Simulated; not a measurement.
# C4H8BBr at 3 levels of theory: results, times and hardware

C4H8BBr (SMILES BrB1CCCC1) has 14 atoms, and is taken here as neutral and with spin multiplicity 1. A run at the CCSD(T)/def2-SVP level (142 basis functions) finished in 27 s, on 4 threads of an Arm Neoverse V1. Every run below took under a minute.

Neighbour distances: B–Br 1.92 Å, C–C 1.54 to 1.55 Å, B–C 1.57 Å, C–H 1.10 to 1.11 Å. Single points, run with an electronic-structure code. Each one ran with 4 threads of an Arm Neoverse V1.

| Method | Basis | Energy (hartree) | Correlation energy (hartree) | Wall time | Notes |
| --- | --- | --- | --- | --- | --- |
| MP2 | def2-TZVPP (315 functions) | −2754.39839 | −1.05538 | 7.8 s | 14 frozen orbitals |
| CCSD(T) | def2-SVP (142 functions) | −2753.79272 | −0.95628 | 27 s | 14 frozen orbitals |

No ratio is drawn from the two times, since the runs differ in settings.

Another geometry was used too. Neighbour distances: B–Br 1.87 Å, C–C 1.53 to 1.54 Å, B–C 1.58 Å, C–H 1.09 to 1.10 Å. Single point, computed with an electronic-structure code. Settings: def2-SVP (142 functions); no search from other starts. r²SCAN-D4 took 1.9 s on 4 threads of an Arm Neoverse V1. Result: energy −2755.72831 hartree.

The CCSD(T)/def2-SVP run was launched with `dft run input.yaml --threads 4 --pin off --max-ram 7830MiB --events-out events.jsonl --progress --plain --runs-dir runs`.

Each time is the wall time of a single run on a host shared with other jobs, which makes it rough. The times of the program are those of a development build of December 2026. Unless noted, its times include a search for a lower state from other starts. The results hold for the settings shown, and need not be converged.
